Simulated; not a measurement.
# How long does r²SCAN take for BGe2HOCl?

BGe2HOCl has 6 atoms, and is taken here with a charge of +1 and with spin multiplicity 1. A run at the r²SCAN-D4/def2-SVP level (115 basis functions) needed 2.7 s, on 2 threads of an Arm Neoverse V2. Every run below took under ten seconds.

Neighbour distances include: Ge–Cl 2.06 Å, Ge–O 2.13 Å, B–Ge 2.22 Å, B–O 1.21 Å. Single points, run with an electronic-structure code. Each one ran with 2 threads of an Arm Neoverse V2.
- r²SCAN-D4 (def2-SVP, 115 functions; no search from other starts): 2.7 s; energy −4713.83394 hartree, HOMO–LUMO gap 2.49 eV
- HF (STO-3G, 56 functions): 0.50 s; energy −4656.76880 hartree

No cost ratio is given, since the runs differ in settings.

The r²SCAN-D4/def2-SVP run was launched with `dft run input.yaml --threads 2 --pin off --max-ram 4350MiB --events-out events.jsonl --progress --plain --runs-dir runs`.

Each time is the wall time of a single run on a host shared with other jobs, which makes it rough. The times of the program are those of a development build of December 2026. Unless noted, its times include a search for a lower state from other starts. The results hold for the settings shown, and need not be converged.
